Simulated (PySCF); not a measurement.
How long does B3LYP take for CeSF?

CeSF has 3 atoms, and is taken here as neutral and with spin multiplicity 1. A run at the B3LYP level (65 basis functions) took 1.5 s in PySCF, on 2 threads of an Arm Neoverse V2, building on an earlier run. Every run below took under ten seconds.

Neighbour distances: Ce–S 2.41 Å, Ce–F 2.10 Å. Single points with forces, computed with PySCF 2.14.0. Settings: Ce lcecp-1-SVP with ECP47, S def2-SVP, F def2-SVP (65 functions); density fitting; one f electron in the core, outside the multiplicity; started from an earlier run. Each run used 2 threads of an Arm Neoverse V2.

Method  Energy (hartree)  HOMO–LUMO gap (eV)  Dipole (D)  Wall time
B3LYP   −530.21012        2.95                8.26        1.5 s
ωB97X   −530.14698        7.21                9.26        2.0 s

No cost ratio is given, because of a start from an earlier run.

The B3LYP run was launched with:
    OMP_NUM_THREADS=2 python run.py

Each time is the wall time of a single run on a shared host, where other jobs can slow it. Results belong to these settings; their convergence is not shown here.
